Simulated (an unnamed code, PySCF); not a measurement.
The cost of calculations on MoHO3Cl

MoHO3Cl (SMILES [O]=[Mo](=[O])([OH])[Cl]) has 6 atoms, and is taken here as neutral and with spin multiplicity 1. A run at the CCSD(T)/def2-TZVPP level (205 basis functions) took 2.3 min in the unnamed code, on 4 threads of an Arm Neoverse V1.

Neighbour distances: Mo–Cl 2.25 Å, Mo–O 1.67 to 1.86 Å, O–H 0.96 Å. Single points, run with the unnamed code. Settings: core potential.

Method     Basis                       Energy (hartree)  Correlation energy (hartree)  HOMO–LUMO gap (eV)  Dipole (D)  Wall time  Hardware                    Notes
LDA        def2-TZVPP (205 functions)  −751.83244        –                             4.29                –           1.1 s      4 threads, Arm Neoverse V1
revPBE-D4  def2-TZVPP (205 functions)  −754.94408        –                             4.33                –           1.7 s      4 threads, Arm Neoverse V1
B97M-V     def2-TZVPP (205 functions)  −754.82355        –                             4.82                –           6.5 s      4 threads, Arm Neoverse V1
r²SCAN-D4  def2-TZVPP (205 functions)  −754.92043        –                             4.70                2.78        4.5 s      4 threads, Arm Neoverse V1  also forces
HF         def2-SVP (96 functions)     −751.93218        –                             13.58               –           4.2 s      1 thread, Arm Neoverse V1
BHLYP-D4   def2-TZVPP (205 functions)  −754.73309        –                             8.91                –           2.8 s      4 threads, Arm Neoverse V1
HSE06-D4   def2-TZVPP (205 functions)  −754.57664        –                             5.84                –           2.6 s      4 threads, Arm Neoverse V1
PBE0-D4    def2-TZVPP (205 functions)  −754.59418        –                             6.62                –           2.5 s      4 threads, Arm Neoverse V1
PBE-QIDH   def2-TZVPP (205 functions)  −754.41811        –                             –                   –           4.7 s      4 threads, Arm Neoverse V1  8 frozen orbitals
MP2        def2-QZVPP (352 functions)  −754.10328        −1.65586                      –                   –           12 s       4 threads, Arm Neoverse V1  8 frozen orbitals
RPA@PBE    def2-TZVPP (205 functions)  −754.48464        −2.15601                      –                   –           4.5 s      4 threads, Arm Neoverse V1  8 frozen orbitals
CCSD(T)    def2-TZVPP (205 functions)  −753.95743        −1.53876                      –                   –           2.3 min    4 threads, Arm Neoverse V1  8 frozen orbitals

At the same numerical settings on the same kind of machine, PBE-QIDH/def2-TZVPP took about 4.3 times as long as LDA/def2-TZVPP, RPA@PBE/def2-TZVPP about 4.1 times and CCSD(T)/def2-TZVPP about 130 times. No ratio to LDA/def2-TZVPP is drawn for r²SCAN-D4/def2-TZVPP or MP2/def2-QZVPP, since the runs differ in settings.

The geometry is the same as above. Single points, run with PySCF 2.14.0. Hardware for each run: 1 thread of an Intel Xeon at 2.5 GHz (Skylake/Cascade Lake).

Method   Basis                    Energy (hartree)  Correlation energy (hartree)  HOMO–LUMO gap (eV)  Dipole (D)  Notes
BLYP     STO-3G (52 functions)    −4616.23954       –                             4.31                3.24        also forces
HF       def2-SVP (96 functions)  −751.93218        –                             13.58               3.06        core potential; also forces
PBE0     def2-SVP (96 functions)  −754.12265        –                             6.62                2.89        core potential; also forces
CCSD(T)  def2-SVP (96 functions)  −753.08814        −1.15596                      –                   –           8 frozen orbitals; core potential

The CCSD(T)/def2-TZVPP run was launched with:
    dft run in.yaml --threads 4 --pin off --events-out ev --progress --plain --max-ram 10444MiB

Times are wall-clock times, each measured once on a shared host, where other jobs can slow it. The times of the unnamed code are those of a development build of December 2026. Unless noted, its times include a search for a lower state from other starts. The results hold for the settings shown, and need not be converged.
